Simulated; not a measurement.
The cost of calculations on GeH3OClF2

GeH3OClF2 has 8 atoms, and is taken here as neutral and with spin multiplicity 1. A geometry optimisation at the PBE0-D4/def2-SVP level (107 basis functions) finished in 70 s, on 2 threads of an Intel Xeon 6975P-C (Granite Rapids).

Neighbour distances at the start include: Ge–Cl 2.10 Å, Ge–F 1.72 Å, Ge–O 1.75 Å, O–H 0.96 Å. No bond of normal length joins GeHOClF2 and H2, which come within 2.19 Å. Geometry optimisation, run with an electronic-structure code. Settings: def2-SVP (107 functions). PBE0-D4 took 70 s on 2 threads of an Intel Xeon 6975P-C (Granite Rapids). Result: energy −2812.72408 hartree, dipole 1.56 D.

Neighbour distances at the start include: Ge–Cl 2.14 Å, Ge–F 1.73 to 1.74 Å, Ge–O 1.77 Å, O–H 0.98 Å. No bond of normal length joins GeHOClF2 and H2, which come within 2.20 Å. Geometry optimisation, computed with an electronic-structure code. Settings: def2-SVP (107 functions). PBE-D4 took 48 s on 2 threads of an Intel Xeon 6975P-C (Granite Rapids). Result: energy −2812.63457 hartree, dipole 1.53 D.

The PBE0-D4 run was launched with:
    dft run input.yaml --threads 2 --pin off --max-ram 3072MiB --backend cpu --events-out ev --progress --plain --runs-dir out

Each time is the wall time of a single run on a host shared with other jobs, which makes it rough. The program was a development build of December 2026, and later builds may differ in speed. Unless noted, its times include a search for a lower state from other starts. The results hold for the settings shown, and need not be converged.
